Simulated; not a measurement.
# What PBE and MP2 cost for InHOBrCl

InHOBrCl (SMILES [OH][In]([Cl])[Br]) has 5 atoms, and is taken here as neutral and with spin multiplicity 1. A run at the MP2/def2-SVP level (95 basis functions) finished in 12 s, on 1 thread of an Arm Neoverse V2. Every run below took under a minute.

Neighbour distances: In–Br 2.43 Å, In–Cl 2.31 Å, In–O 1.96 Å, O–H 0.96 Å. Single points, computed with an electronic-structure code.
- PBE (def2-TZVP, 172 functions; core potential; also forces): 23 s on 1 thread of an Arm Neoverse V2; energy −3299.83931 hartree, HOMO–LUMO gap 4.04 eV, dipole 0.99 D
- HF (def2-SVP, 95 functions; core potential; also forces): 6.0 s on 1 thread of an Arm Neoverse V2; energy −3296.17150 hartree, HOMO–LUMO gap 12.73 eV, dipole 1.11 D
- B3LYP (def2-SVPD, 131 functions; core potential; also forces): 24 s on 1 thread of an Arm Neoverse V2; energy −3300.03729 hartree, HOMO–LUMO gap 5.56 eV, dipole 0.76 D
- PBE0 (def2-SVP, 95 functions; core potential; also forces): 14 s on 1 thread of an Arm Neoverse V2; energy −3299.38166 hartree, HOMO–LUMO gap 6.25 eV, dipole 1.10 D
- B2PLYP (3-21G, 80 functions; 33 frozen orbitals): 3.3 s on 1 thread of an Intel Xeon Platinum 8488C (Sapphire Rapids); energy −8811.51754 hartree
- MP2 (def2-SVP, 95 functions; 19 frozen orbitals; core potential; also forces): 12 s on 1 thread of an Arm Neoverse V2; energy −3296.80227 hartree, correlation energy −0.63077 hartree

With matching settings and hardware, MP2/def2-SVP took about as long as PBE0/def2-SVP. No ratio to PBE0/def2-SVP is drawn for B2PLYP/3-21G, since the runs differ in hardware and settings.

The MP2/def2-SVP run was launched with `dft run run.yaml --threads 1 --pin off --max-ram 2610MiB --events-out events.jsonl --progress --plain --runs-dir runs`.

Times are wall-clock times, each measured once on a host shared with other jobs, which makes it rough. The times of the program are those of a development build of December 2026. Unless noted, its times include a search for a lower state from other starts. Results belong to these settings; their convergence is not shown here.
